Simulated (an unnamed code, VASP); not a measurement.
# What PBE and HSE06 cost for AgAlS2

The system is a crystal of composition AgAlS2. A run at the HSE06 level (4 atoms, 6×6×4 k mesh) took 2.5 min in the unnamed code, on 2 threads of an Intel Xeon Platinum 8259CL (Cascade Lake).

Cell: 4 atoms, space group P-4m2, edges of 3.731, 3.731 and 6.087 Å, angles of 90°, 21.18 Å³ per atom. Single points with forces, stress and bands on a path, computed with the unnamed code. Settings: no spin polarisation. Each one ran with 2 threads of an Intel Xeon Platinum 8259CL (Cascade Lake).

| Method | Basis | k mesh | Gap (eV) | Pressure (GPa) | Largest force (eV/Å) | Wall time | Notes |
| --- | --- | --- | --- | --- | --- | --- | --- |
| PBE | PAW, 420 eV | 8×8×4 | 1.57 | 1.5 | 0.148 | 7.6 s | also fields on a grid |
| r²SCAN | PAW, 500 eV | 8×8×4 | 2.09 | 0.0 | 0.001 | 10 s |  |
| HF | PAW, 420 eV | 6×6×4 | 9.42 | 6.4 | 0.844 | 3.9 min |  |
| HSE06 | PAW, 420 eV | 6×6×4 | 2.70 | 0.5 | 0.062 | 2.5 min |  |
| PBE0 | PAW, 420 eV | 6×6×4 | 3.38 | 0.4 | 0.072 | 2.6 min |  |

With matching settings and hardware, PBE0 took about 0.66 times as long as HF. A ratio under one can come from fewer iterations or a quieter host.

Starting cell: 4 atoms, space group P-4m2, edges of 3.770, 3.770 and 6.085 Å, angles of 90°, 21.62 Å³ per atom. Relaxations of cell and atoms, run with VASP 6.6.1. Settings: a 6×6×4 k mesh; no spin polarisation.

| Method | Basis | Relaxed volume (Å³/atom) | Gap (eV) | Hardware |
| --- | --- | --- | --- | --- |
| PBEsol | PAW (Ag, Al, S), 500 eV | 20.66 | 1.45 | 1 MPI rank, Intel Xeon 6975P-C (Granite Rapids) |
| r²SCAN | PAW (Ag, Al, S), 550 eV | 21.12 | 2.09 | 1 MPI rank, Intel Xeon Platinum 8559C (Emerald Rapids) |

r²SCAN includes a first relaxation with PBE.

Starting cell: 4 atoms, space group P-4m2, edges of 3.731, 3.731 and 6.087 Å, angles of 90°, 21.18 Å³ per atom. Relaxation of cell and atoms, run with the unnamed code. Settings: plane waves to 420 eV with PAW; a 4×4×4 k mesh; no spin polarisation. HSE06 took 2.0 min on 2 threads of an Intel Xeon Platinum 8259CL (Cascade Lake). Result: relaxed volume 21.37 Å³/atom, gap 2.69 eV.

The HSE06 (single point) run was launched with `dft run input.yaml --threads 2 --pin off --max-ram 2211MiB --backend cpu --events-out ev --progress --plain --runs-dir out`.

Each time is the wall time of a single run on a host shared with other jobs, which makes it rough. The unnamed code was a development build of December 2026, and later builds may differ in speed. Gaps are read on the k mesh, which can miss the band edges. The results hold for the settings shown, and need not be converged.
